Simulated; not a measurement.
# CH5BrO2Si at 8 levels of theory: results, times and hardware

CH5BrO2Si has 10 atoms, and is taken here with a charge of +1 and with spin multiplicity 2. A run at the CCSD(T)/def2-TZVPP level (253 basis functions) took 27 s, on one NVIDIA H100 GPU and 2 threads of an AMD EPYC 7R13 (Zen 3). Every run below took under five minutes.

Neighbour distances include: Si–Br 2.24 Å, Si–O 1.63 to 1.64 Å, Si–C 1.84 Å, O–H 0.96 Å. Single points, run with an electronic-structure code. Settings: unrestricted.

| Method | Basis | Energy (hartree) | Correlation energy (hartree) | Wall time | Hardware | Notes |
| --- | --- | --- | --- | --- | --- | --- |
| PBE-D4 | def2-TZVPP (253 functions) | −3054.36673 | – | 33 s | 2 threads, AMD EPYC 7R13 (Zen 3) |  |
| r²SCAN-D4 | def2-TZVPP (253 functions) | −3054.97220 | – | 78 s | 2 threads, AMD EPYC 7R13 (Zen 3) |  |
| B3LYP-D4 | def2-TZVPP (253 functions) | −3055.16162 | – | 72 s | 2 threads, AMD EPYC 7R13 (Zen 3) |  |
| PBE0-D4 | def2-TZVPP (253 functions) | −3054.47467 | – | 56 s | 2 threads, AMD EPYC 7R13 (Zen 3) |  |
| ωB97M-V | def2-TZVPP (253 functions) | −3054.86344 | – | 2.2 min | 2 threads, AMD EPYC 7R13 (Zen 3) |  |
| B2PLYP | def2-TZVPP (253 functions) | −3054.45662 | – | 96 s | 2 threads, AMD EPYC 7R13 (Zen 3) | 17 frozen orbitals |
| MP2 | def2-QZVPP (480 functions) | −3053.22728 | −1.38899 | 21 s | 1 × NVIDIA H100 + 2 threads, AMD EPYC 7R13 (Zen 3) | 17 frozen orbitals |
| CCSD(T) | def2-TZVPP (253 functions) | −3052.85430 | −1.08434 | 27 s | 1 × NVIDIA H100 + 2 threads, AMD EPYC 7R13 (Zen 3) | 17 frozen orbitals |

No ratio to PBE-D4/def2-TZVPP is drawn for the higher levels, because of different hardware or settings or searches for a lower state.

The CCSD(T)/def2-TZVPP run was launched with `dft run in.yaml --threads 2 --pin off --events-out ev --progress --plain --max-ram 22528MiB --backend cuda --devices 0, --max-vram 18GiB`.

Each time is the wall time of a single run on a shared host, where other jobs can slow it. Other jobs may have used the GPU too. The program was a development build of December 2026, and later builds may differ in speed. Unless noted, its times include a search for a lower state from other starts. The results hold for the settings shown, and need not be converged.
